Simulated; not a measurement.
# How long does CCSDT(Q) take for AsPH4?

AsPH4 has 6 atoms, and is taken here as neutral and with spin multiplicity 1. A run at the CCSDT(Q)/cc-pVDZ level (65 basis functions) took 86 s, on 1 thread of an Intel Xeon at 2.5 GHz.

Neighbour distances: As–P 2.35 Å, As–H 1.50 to 1.73 Å, P–H 1.47 to 1.49 Å. The geometry need not be a minimum. Single points, computed with an electronic-structure code. Hardware for each run: 1 thread of an Intel Xeon at 2.5 GHz.

| Method | Basis | Energy (hartree) | Correlation energy (hartree) | HOMO–LUMO gap (eV) | Dipole (D) | Wall time | Notes |
| --- | --- | --- | --- | --- | --- | --- | --- |
| PBE | cc-pVDZ (65 functions) | −2579.07922 | – | 4.89 | – | 4.1 s |  |
| revPBE | cc-pVDZ (65 functions) | −2579.34235 | – | – | – | 3.8 s |  |
| r²SCAN | cc-pVDZ (65 functions) | −2579.54085 | – | – | 0.51 | 8.0 s | also forces |
| HF | cc-pVDZ (65 functions) | −2577.20865 | – | – | – | 3.9 s | unrestricted |
| B3LYP | cc-pVDZ (65 functions) | −2579.64517 | – | – | – | 6.0 s |  |
| HSE06 | cc-pVDZ (65 functions) | −2579.17070 | – | – | – | 6.5 s |  |
| ωB97M-V | cc-pVDZ (65 functions) | −2579.41433 | – | 10.71 | 0.48 | 19 s | also forces |
| B2PLYP | cc-pVDZ (65 functions) | −2579.01304 | – | – | – | 8.0 s | 19 frozen orbitals |
| MP2 | cc-pVDZ (65 functions) | −2577.48903 | −0.28038 | – | – | 17 s | no frozen orbitals; also forces |
| RPA@PBE | cc-pVDZ (65 functions) | −2577.64417 | −0.46429 | – | – | 6.0 s | 19 frozen orbitals |
| SC-NEVPT2(2,2) | 6-31G (50 functions) | −2576.92931 | – | – | – | 3.4 s | frozen core; no search from other starts |
| CCSD(T) | cc-pVDZ (65 functions) | −2577.50716 | −0.29851 | – | – | 11 s | 19 frozen orbitals; also forces |
| BCCD(T) | cc-pVDZ (65 functions) | −2577.50720 | −0.29855 | – | – | 7.0 s | 19 frozen orbitals |
| CCSDT | 6-31G (50 functions) | −2576.96599 | −0.16459 | – | – | 29 s | 19 frozen orbitals; unrestricted |
| CCSDT(Q) | cc-pVDZ (65 functions) | −2577.50884 | −0.30019 | – | – | 86 s | 19 frozen orbitals |

No ratio to PBE/cc-pVDZ is drawn for the higher levels, because of different settings or possibly different loads on the hosts. CCSDT(Q)/cc-pVDZ lies 1.68 millihartree below CCSD(T)/cc-pVDZ. A busy host probably lengthened several of these runs.

The CCSDT(Q)/cc-pVDZ run was launched with `dft run in.yaml --threads 1 --pin off --events-out ev --progress --plain --max-ram 2393MiB`.

Each time is the wall time of a single run on a shared host, where other jobs can slow it. The program was a development build of December 2026, and later builds may differ in speed. Unless noted, its times include a search for a lower state from other starts. The results hold for the settings shown, and need not be converged.
